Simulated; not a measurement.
# CH5F3GeOSi at 3 levels of theory: results, times and hardware

CH5F3GeOSi (SMILES [OH][GeH2][SiH2]C(F)(F)F) has 12 atoms, and is taken here as neutral and with spin multiplicity 1. A run at the CCSD(T)/def2-SVP level (145 basis functions) finished in 1.9 min, on 2 threads of an Intel Xeon at 2.5 GHz (Skylake/Cascade Lake).

Neighbour distances include: Ge–Si 2.40 Å, Ge–O 1.79 Å, Si–C 1.94 Å, C–F 1.34 to 1.37 Å. Single points, computed with an electronic-structure code. Each one ran with 2 threads of an Intel Xeon at 2.5 GHz (Skylake/Cascade Lake).
- MP2 (def2-TZVPP, 315 functions; 19 frozen orbitals): 34 s; energy −2779.99851 hartree, correlation energy −1.52460 hartree
- CCSD(T) (def2-SVP, 145 functions; 19 frozen orbitals): 1.9 min; energy −2778.85014 hartree, correlation energy −1.26429 hartree

No ratio is drawn from the two times, since the runs differ in settings.

Another geometry was used too. Neighbour distances include: Ge–Si 2.36 Å, Ge–O 1.74 Å, Si–C 1.95 Å, C–F 1.34 to 1.36 Å. Single point, run with an electronic-structure code. Settings: def2-SVP (145 functions); no search from other starts. r²SCAN-D4 took 6.3 s on 2 threads of an Intel Xeon at 2.5 GHz (Skylake/Cascade Lake). Result: energy −2781.48929 hartree, HOMO–LUMO gap 5.80 eV.

The CCSD(T)/def2-SVP run was launched with `dft run input.yaml --threads 2 --pin off --max-ram 5220MiB --events-out events.jsonl --progress --plain --runs-dir runs`.

Times are wall-clock times, each measured once on a shared host, where other jobs can slow it. The times of the program are those of a development build of December 2026. Unless noted, its times include a search for a lower state from other starts. Results belong to these settings; their convergence is not shown here.
